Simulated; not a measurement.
# How long does CCSD(T) take for CH4AuB?

CH4AuB has 7 atoms, and is taken here as neutral and with spin multiplicity 1. A run at the CCSD(T)/def2-TZVP level (126 basis functions) took 1.7 min, on 1 thread of an AMD EPYC (Zen 3). Every run below took under five minutes.

Neighbour distances include: Au–C 2.08 Å, Au–B 2.39 Å, B–C 1.54 Å, C–H 1.10 Å. Single points, run with an electronic-structure code. Settings: core potential. Each run used 1 thread of an AMD EPYC (Zen 3).

| Method | Basis | Energy (hartree) | Correlation energy (hartree) | HOMO–LUMO gap (eV) | Dipole (D) | Wall time | Notes |
| --- | --- | --- | --- | --- | --- | --- | --- |
| PBE0 | def2-TZVPD (153 functions) | −201.00654 | – | 5.01 | 2.56 | 16 s | also forces |
| CCSD(T) | def2-TZVP (126 functions) | −200.39788 | −0.73327 | – | – | 1.7 min | 2 frozen orbitals |

No cost ratio is given, since the runs differ in settings.

The CCSD(T)/def2-TZVP run was launched with `dft run input.yaml --threads 1 --pin off --max-ram 2610MiB --events-out events.jsonl --progress --plain --runs-dir runs`.

Times are wall-clock times, each measured once on a host shared with other jobs, which makes it rough. The program was a development build of December 2026, and later builds may differ in speed. Unless noted, its times include a search for a lower state from other starts. Results belong to these settings; their convergence is not shown here.
